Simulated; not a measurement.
# How long does CCSD(T) take for CH2FNaSi?

CH2FNaSi has 6 atoms, and is taken here as neutral and with spin multiplicity 1. A run at the CCSD(T)/def2-TZVPP level (164 basis functions) took 36 s, on 2 threads of an Arm Neoverse V1. Every run below took under a minute.

Neighbour distances include: Na–Si 2.81 Å, Si–F 1.73 Å, Si–C 1.76 Å, Na–F 2.21 Å. Single points, computed with an electronic-structure code. Settings: def2-TZVPP (164 functions). Hardware for each run: 2 threads of an Arm Neoverse V1.
- PBE-D4: 2.0 s; energy −590.63268 hartree
- r²SCAN-D4: 4.0 s; energy −590.91885 hartree
- B3LYP-D4: 2.7 s; energy −591.08466 hartree
- PBE0-D4: 2.5 s; energy −590.67345 hartree, HOMO–LUMO gap 3.96 eV
- ωB97M-V: 9.5 s; energy −590.96703 hartree
- CCSD(T) (8 frozen orbitals): 36 s; energy −590.10675 hartree, correlation energy −0.75667 hartree

At the same numerical settings on the same kind of machine, r²SCAN-D4 took about 1.9 times as long as PBE-D4, ωB97M-V about 4.6 times and CCSD(T) about 18 times.

The CCSD(T) run was launched with `dft run in.yaml --threads 2 --pin off --events-out ev --progress --plain --max-ram 4352MiB`.

Each time is the wall time of a single run on a shared host, where other jobs can slow it. The times of the program are those of a development build of December 2026. Unless noted, its times include a search for a lower state from other starts. Results belong to these settings; their convergence is not shown here.
